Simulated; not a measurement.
# What HF and r²SCAN cost for C2H6InLiO

C2H6InLiO has 11 atoms, and is taken here as neutral and with spin multiplicity 1. A run at the r²SCAN-D4/def2-SVP level (107 basis functions) needed 2.5 s, on 2 threads of an Arm Neoverse V1. Every run below took under ten seconds.

Neighbour distances include: In–O 2.01 Å, Li–In 3.27 Å, C–O 1.40 Å, C–C 1.52 Å. Single points, run with an electronic-structure code. Hardware for each run: 2 threads of an Arm Neoverse V1.

| Method | Basis | Energy (hartree) | Wall time | Notes |
| --- | --- | --- | --- | --- |
| r²SCAN-D4 | def2-SVP (107 functions) | −352.55590 | 2.5 s | no search from other starts; core potential |
| HF | STO-3G (53 functions) | −5842.39531 | 0.50 s |  |

No cost ratio is given, since the runs differ in settings.

The r²SCAN-D4/def2-SVP run was launched with `dft run input.yaml --threads 2 --pin off --max-ram 4350MiB --events-out events.jsonl --progress --plain --runs-dir runs`.

Times are wall-clock times, each measured once on a shared host, where other jobs can slow it. The times of the program are those of a development build of December 2026. Unless noted, its times include a search for a lower state from other starts. The results hold for the settings shown, and need not be converged.
